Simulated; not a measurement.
# ZrH2Se2F2: results and run times by method

ZrH2Se2F2 (SMILES [F][Zr]([F])([SeH])[SeH]) has 7 atoms, and is taken here as neutral and with spin multiplicity 3, which need not be its ground state. A run at the ωB97X-V/def2-SVP level (133 basis functions) finished in 54 s, on 4 threads of an Arm Neoverse V2.

Neighbour distances: Zr–Se 2.56 to 2.57 Å, Zr–F 1.89 Å, Se–H 1.48 Å. Single point, computed with an electronic-structure code. Settings: def2-SVP (133 functions); unrestricted; core potential. ωB97X-V took 54 s on 4 threads of an Arm Neoverse V2. Result: energy −5049.87335 hartree.

Another geometry was used too. Neighbour distances: Zr–Se 2.56 to 2.57 Å, Zr–F 1.90 Å, Se–H 1.48 Å. Single point, computed with an electronic-structure code. Settings: def2-SVP (133 functions); unrestricted; no search from other starts; core potential. r²SCAN-D4 took 14 s on 2 threads of an Arm Neoverse V2. Result: energy −5050.37271 hartree.

The ωB97X-V run was launched with `dft run in.yaml --threads 4 --pin off --events-out ev --progress --plain --max-ram 11315MiB`.

Times are wall-clock times, each measured once on a host shared with other jobs, which makes it rough. The times of the program are those of a development build of December 2026. Unless noted, its times include a search for a lower state from other starts. The results hold for the settings shown, and need not be converged.
